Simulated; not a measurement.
C2PSi: results and run times by method

C2PSi (SMILES [C]#C[Si]#P) has 4 atoms, and is taken here as neutral and with spin multiplicity 2. A run at the r²SCAN-D4/def2-SVP level (64 basis functions) finished in 9.3 s, on 1 thread of an Intel Xeon at 2.5 GHz (Skylake/Cascade Lake). Every run below took under ten seconds.

Neighbour distances: Si–P 2.06 Å, Si–C 1.79 Å, C–C 1.24 Å. Single points, run with an electronic-structure code. Settings: unrestricted. Hardware for each run: 1 thread of an Intel Xeon at 2.5 GHz (Skylake/Cascade Lake).

Method     Basis                    Energy (hartree)  Wall time  Notes
r²SCAN-D4  def2-SVP (64 functions)  −706.47514        9.3 s      no search from other starts
HF         STO-3G (28 functions)    −697.08816        5.4 s

No cost ratio is given, since the runs differ in settings. ⟨S²⟩ of the unrestricted determinant reaches 2.95, against 0.75 for a pure spin state.

The r²SCAN-D4/def2-SVP run was launched with:
    dft run input.yaml --threads 1 --pin off --max-ram 2610MiB --events-out events.jsonl --progress --plain --runs-dir runs

Times are wall-clock times, each measured once on a shared host, where other jobs can slow it. The times of the program are those of a development build of December 2026. Unless noted, its times include a search for a lower state from other starts. The results hold for the settings shown, and need not be converged.
